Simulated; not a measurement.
How long does HSE06 take for LiB31N32?

The system is a supercell of composition LiB31N32. A relaxation of the atoms at the HSE06 level (64 atoms, 1×1×1 shifted k mesh) needed 21 s, on one NVIDIA GB300 GPU and 8 threads of an Arm Neoverse V2. Every run below took under a minute.

Starting cell: 64 atoms, edges of 7.212 Å, angles of 90°, 5.86 Å³ per atom. Relaxation of the atoms, computed with an electronic-structure code. Further output: populations and analysis of states. Settings: plane waves to 420 eV with PAW; a 1×1×1 shifted k mesh; spin-polarised; symmetry off. HSE06 took 21 s on one NVIDIA GB300 GPU and 8 threads of an Arm Neoverse V2. Result: gap 1.54 eV, net moment 2.00 μB.

At one k point in this cell, the results of HSE06 may be off.

Starting cell: 64 atoms, edges of 7.212 Å, angles of 90°, 5.86 Å³ per atom. Its atoms' positions may differ from those above. Relaxation of the atoms, computed with an electronic-structure code. Further output: populations. Settings: plane waves to 420 eV with PAW; a 1×1×1 shifted k mesh; spin-polarised; symmetry off. PBEsol took 7.1 s on one NVIDIA GB300 GPU and 8 threads of an Arm Neoverse V2. Result: gap 0.36 eV, net moment 2.00 μB.

The HSE06 run was launched with:
    dft run in.yaml --threads 8 --pin off --max-ram 118750MiB --runs-dir r --events-out ev --progress --plain --backend cuda --devices 0,

Times are wall-clock times, each measured once on a host shared with other jobs, which makes it rough. Other jobs may have used the GPU too. The program was a development build of December 2026, and later builds may differ in speed. With spin, its times can include a search for a lower state. Gaps lie between the cell's highest filled and lowest empty level on the k mesh. The 1×1×1 mesh is coarse, and a denser one would cost more. Results belong to these settings; their convergence is not shown here.
